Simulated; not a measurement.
# CH5BrSi: results and run times by method

CH5BrSi has 8 atoms, and is taken here with a charge of +1 and with spin multiplicity 2. A run at the PBE0-D4/def2-TZVP level (146 basis functions) took 6.5 s, on 4 threads of an Arm Neoverse V2, building on an earlier run. Every run below took under a minute.

Neighbour distances: Si–Br 2.23 Å, Si–C 1.86 Å, Si–H 1.48 Å, C–H 1.09 Å. Single points, run with an electronic-structure code. Settings: def2-TZVP (146 functions); unrestricted; no search from other starts; started from an earlier run. Hardware for each run: 4 threads of an Arm Neoverse V2.

| Method | Energy (hartree) | Wall time |
| --- | --- | --- |
| PBE-D4 | −2903.86887 | 4.5 s |
| r²SCAN-D4 | −2904.39253 | 11 s |
| PBE0-D4 | −2903.98830 | 6.5 s |

No ratio to PBE-D4 is drawn for r²SCAN-D4 or PBE0-D4, because of a start from an earlier run.

The PBE0-D4 run was launched with `dft run in.yaml --threads 4 --pin off --events-out ev --progress --plain --max-ram 3916MiB`.

Times are wall-clock times, each measured once on a shared host, where other jobs can slow it. The program was a development build of December 2026, and later builds may differ in speed. The results hold for the settings shown, and need not be converged.
